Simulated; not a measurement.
# What PBE and HSE06 cost for Ga16PN15

The system is a supercell of composition Ga16PN15. A run at the HSE06 level (32 atoms, 1×1×1 shifted k mesh) finished in 49 s, on 8 threads of an Arm Neoverse V1, building on an earlier run. Every run below took under a minute.

Cell: 32 atoms, edges of 6.437, 6.437 and 10.487 Å, angles of 90°, 90° and 120°, 11.76 Å³ per atom. Single points with forces, computed with an electronic-structure code. Settings: a 1×1×1 shifted k mesh; no spin polarisation. Each run used 8 threads of an Arm Neoverse V1.
- PBE (plane waves to 550 eV with PAW (an earlier set)): 5.4 s; gap 3.96 eV, largest force 0.019 eV/Å
- r²SCAN (plane waves to 500 eV with PAW (an earlier set)): 8.4 s; gap 4.43 eV, largest force 0.098 eV/Å
- HSE06 (plane waves to 420 eV with PAW (an earlier set); started from an earlier run; also populations and analysis of states): 49 s; gap 5.36 eV, largest force 0.126 eV/Å

No ratio to PBE is drawn for r²SCAN or HSE06, since the runs differ in settings. At one k point in this cell, the results of HSE06 may be off.

The HSE06 run was launched with `dft run input.yaml --threads 8 --pin off --max-ram 19783MiB --backend cpu --events-out ev --progress --plain --runs-dir out`.

Times are wall-clock times, each measured once on a shared host, where other jobs can slow it. The program was a development build of December 2026, and later builds may differ in speed. Gaps lie between the cell's highest filled and lowest empty level on the k mesh. The 1×1×1 mesh is coarse, and a denser one would cost more. The results hold for the settings shown, and need not be converged.
